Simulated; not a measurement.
# What r²SCAN and PBE0 cost for CsLaCdTe3

The system is a crystal of composition CsLaCdTe3. A run at the PBE0 level (12 atoms, 4×4×2 k mesh) needed 4.6 min, on 4 threads of an AMD EPYC 9R45 (Zen 5). Every run below took under five minutes.

Cell: 12 atoms, space group Cmcm, edges of 8.839, 8.839 and 12.300 Å, angles of 90°, 90° and 149.2°, 41.05 Å³ per atom. Single points with forces, stress, DOS, Bader charges, populations and fields on a grid, computed with an electronic-structure code. Settings: no spin polarisation. Each one ran with 4 threads of an AMD EPYC 9R45 (Zen 5).
- r²SCAN (plane waves to 500 eV with PAW (an earlier set); 6×6×4 mesh; also bands on a path): 67 s; gap 2.16 eV, pressure 0.0 GPa, largest force 0.010 eV/Å
- PBE0 (plane waves to 420 eV with PAW (an earlier set); 4×4×2 mesh): 4.6 min; gap 3.12 eV, pressure −0.1 GPa, largest force 0.076 eV/Å

No cost ratio is given, since the runs differ in settings.

Starting cell: 12 atoms, space group Cmcm, edges of 8.667, 8.667 and 12.168 Å, angles of 90°, 90° and 149°, 39.28 Å³ per atom. Relaxation of cell and atoms, run with an electronic-structure code. Settings: plane waves to 500 eV with PAW (an earlier set); a 6×6×2 k mesh; no spin polarisation. r²SCAN took 91 s on 4 threads of an AMD EPYC 9R45 (Zen 5). Result: relaxed volume 41.05 Å³/atom, gap 2.16 eV.

The PBE0 run was launched with `dft run input.yaml --threads 4 --pin off --max-ram 10240MiB --backend cpu --events-out ev --progress --plain --runs-dir out`.

Times are wall-clock times, each measured once on a host shared with other jobs, which makes it rough. The program was a development build of December 2026, and later builds may differ in speed. Gaps are read on the k mesh, which can miss the band edges. The results hold for the settings shown, and need not be converged.
